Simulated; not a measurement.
# Timings for C2H4Si2: HF and r²SCAN

C2H4Si2 (SMILES [SiH]C#C[SiH3]) has 8 atoms, and is taken here as neutral and with spin multiplicity 1. A run at the r²SCAN-D4/def2-SVP level (84 basis functions) needed 2.1 s, on 2 threads of an Intel Xeon at 2.5 GHz (Skylake/Cascade Lake). Every run below took under ten seconds.

Neighbour distances: Si–C 1.84 to 1.85 Å, C–C 1.22 Å, Si–H 1.47 to 1.49 Å. Single points, computed with an electronic-structure code. Hardware for each run: 2 threads of an Intel Xeon at 2.5 GHz (Skylake/Cascade Lake).
- r²SCAN-D4 (def2-SVP, 84 functions; no search from other starts): 2.1 s; energy −657.13372 hartree
- HF (STO-3G, 32 functions): 0.32 s; energy −648.22415 hartree

No cost ratio is given, since the runs differ in settings.

The r²SCAN-D4/def2-SVP run was launched with `dft run input.yaml --threads 2 --pin off --max-ram 4350MiB --events-out events.jsonl --progress --plain --runs-dir runs`.

Each time is the wall time of a single run on a host shared with other jobs, which makes it rough. The program was a development build of December 2026, and later builds may differ in speed. Unless noted, its times include a search for a lower state from other starts. Results belong to these settings; their convergence is not shown here.
